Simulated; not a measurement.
# What HF and r²SCAN cost for AlSi2H2OCl

AlSi2H2OCl has 7 atoms, and is taken here as neutral and with spin multiplicity 1. A run at the r²SCAN-D4/def2-SVP level (96 basis functions) finished in 8.1 s, on 1 thread of an AMD EPYC (Zen 3). Every run below took under ten seconds.

Neighbour distances include: Si–Cl 2.37 Å, Al–Cl 2.25 Å, Si–Si 2.36 Å, Si–O 1.61 Å. Single points, run with an electronic-structure code. Hardware for each run: 1 thread of an AMD EPYC (Zen 3).
- r²SCAN-D4 (def2-SVP, 96 functions; no search from other starts): 8.1 s; energy −1357.44961 hartree, HOMO–LUMO gap 0.34 eV
- HF (STO-3G, 43 functions): 0.99 s; energy −1339.83499 hartree

No cost ratio is given, since the runs differ in settings.

The r²SCAN-D4/def2-SVP run was launched with `dft run input.yaml --threads 1 --pin off --max-ram 2610MiB --events-out events.jsonl --progress --plain --runs-dir runs`.

Each time is the wall time of a single run on a host shared with other jobs, which makes it rough. The program was a development build of December 2026, and later builds may differ in speed. Unless noted, its times include a search for a lower state from other starts. The results hold for the settings shown, and need not be converged.
